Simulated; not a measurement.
# Timings for InH3SO2: HF and r²SCAN

InH3SO2 has 7 atoms, and is taken here as neutral and with spin multiplicity 1. A run at the r²SCAN-D4/def2-SVP level (87 basis functions) took 0.82 s, on 2 threads of an Intel Xeon 6975P-C (Granite Rapids). Every run below took under ten seconds.

Neighbour distances: In–S 2.94 Å, In–O 2.36 to 2.37 Å, S–O 1.52 Å, S–H 1.48 Å. No bond of normal length joins InHSO2, H and H, which come within 0.80 Å. Single points, computed with an electronic-structure code. Each run used 2 threads of an Intel Xeon 6975P-C (Granite Rapids).
- r²SCAN-D4 (def2-SVP, 87 functions; no search from other starts; core potential): 0.82 s; energy −740.26210 hartree, HOMO–LUMO gap 3.55 eV
- HF (STO-3G, 49 functions): 0.28 s; energy −6225.23978 hartree

No ratio is drawn from the two times, since the runs differ in settings.

The r²SCAN-D4/def2-SVP run was launched with `dft run input.yaml --threads 2 --pin off --max-ram 5220MiB --events-out events.jsonl --progress --plain --runs-dir runs`.

Times are wall-clock times, each measured once on a shared host, where other jobs can slow it. The program was a development build of December 2026, and later builds may differ in speed. Unless noted, its times include a search for a lower state from other starts. The results hold for the settings shown, and need not be converged.
